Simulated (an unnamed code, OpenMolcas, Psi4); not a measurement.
C2H5FSi at 12 levels of theory: results, times and hardware

C2H5FSi (SMILES FC=C[SiH3]) has 9 atoms, and is taken here as neutral and with spin multiplicity 1. A run at the CCSD(T)/cc-pVDZ level (85 basis functions) took 21 s in the unnamed code, on 1 thread of an Arm Neoverse V2.

Neighbour distances include: Si–C 1.85 Å, C–F 1.34 Å, C–C 1.32 Å, Si–H 1.49 Å. Single points, run with the unnamed code. Settings: cc-pVDZ (85 functions). Each one ran with 1 thread of an Arm Neoverse V2.

Method   Energy (hartree)  Correlation energy (hartree)  HOMO–LUMO gap (eV)  Wall time  Notes
PBE      −468.16323        –                             5.41                6.6 s
revPBE   −468.40427        –                             5.44                6.3 s
r²SCAN   −468.40332        –                             5.86                13 s
HF       −466.99276        –                             14.36               2.5 s
B3LYP    −468.54408        –                             7.21                7.2 s
HSE06    −468.19177        –                             6.88                8.1 s
ωB97M-V  −468.42802        –                             12.09               64 s
B2PLYP   −468.22871        –                             –                   11 s       8 frozen orbitals
MP2      −467.54435        −0.55159                      –                   3.0 s      8 frozen orbitals
RPA@PBE  −467.86302        −0.90976                      –                   11 s       8 frozen orbitals
CCSD(T)  −467.60593        −0.61317                      –                   21 s       8 frozen orbitals

At the same numerical settings on the same kind of machine, B2PLYP took about 1.7 times as long as PBE, MP2 about 0.45 times and RPA@PBE about 1.7 times. A ratio under one can come from fewer iterations or a quieter host. No ratio to PBE is drawn for r²SCAN or CCSD(T), since the runs differ in settings. MP2 gives 90 % of the correlation energy of CCSD(T).

The geometry is the same as above. Single points, run with OpenMolcas 26.06. Settings: cc-pVDZ (85 functions). Each one ran with 1 thread of an Intel Xeon Platinum 8259CL (Cascade Lake).

Method   Energy (hartree)  Correlation energy (hartree)  HOMO–LUMO gap (eV)  Dipole (D)  Notes
PBE      −468.16323        –                             5.41                0.35        also forces
r²SCAN   −468.40333        –                             5.86                0.47        also forces
HF       −466.99276        –                             14.36               0.88        also forces
B3LYP    −468.54408        –                             7.21                0.52        also forces
B2PLYP   −468.22871        –                             –                   –           8 frozen orbitals
MP2      −467.54435        −0.55159                      –                   –           8 frozen orbitals
CCSD(T)  −467.60593        −0.61317                      –                   –           8 frozen orbitals

MP2 gives 90 % of the correlation energy of CCSD(T).

The geometry is the same as above. Single points, run with Psi4 1.11. Settings: cc-pVDZ (85 functions). Each one ran with 1 thread of an Intel Xeon Platinum 8559C (Emerald Rapids).

Method  Energy (hartree)  HOMO–LUMO gap (eV)  Dipole (D)  Notes
PBE     −468.16323        5.41                0.35        also forces
r²SCAN  −468.40329        5.86                0.47        also forces
PBE0    −468.20687        7.67                0.54

No ratio to PBE is drawn for r²SCAN or PBE0, since the runs differ in settings.

The CCSD(T) (unnamed code) run was launched with:
    dft run job.yaml --threads 1 --pin off --max-ram 3480MiB --events-out events.jsonl --progress --plain --runs-dir runs

Each time is the wall time of a single run on a shared host, where other jobs can slow it. The times of the unnamed code are those of a development build of December 2026. Unless noted, its times include a search for a lower state from other starts. Results belong to these settings; their convergence is not shown here.
